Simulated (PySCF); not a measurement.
# C4H7Cl3: results and run times by method

C4H7Cl3 (SMILES CC(Cl)(CCl)CCl) has 14 atoms, and is taken here as neutral and with spin multiplicity 1. A run at the B3LYP/def2-TZVP level (277 basis functions) needed 40 s in PySCF, on 1 thread of an Intel Xeon at 2.7 GHz. Every run below took under a minute.

Neighbour distances: C–Cl 1.78 to 1.81 Å, C–C 1.52 to 1.53 Å, C–H 1.10 Å. NMR calculation, computed with PySCF 2.14.0 (with in-house routines). Settings: pcSseg-1 (175 functions); density fitting; continuum solvent, chloroform. WP04 took 34 s on 1 thread of an Intel Xeon at 2.7 GHz. Result: mean C shielding 114.4 ppm, mean H shielding 28.68 ppm, HOMO–LUMO gap 7.36 eV.

The geometry is the same as above. Single point, run with PySCF 2.14.0 (with in-house routines). Settings: def2-TZVP (277 functions); density fitting; continuum solvent, chloroform. B3LYP took 40 s on 1 thread of an Intel Xeon at 2.7 GHz. Result: energy −1537.39674 hartree, HOMO–LUMO gap 7.93 eV, dipole 1.76 D.

Times are wall-clock times, each measured once on a shared host, where other jobs can slow it. Results belong to these settings; their convergence is not shown here.
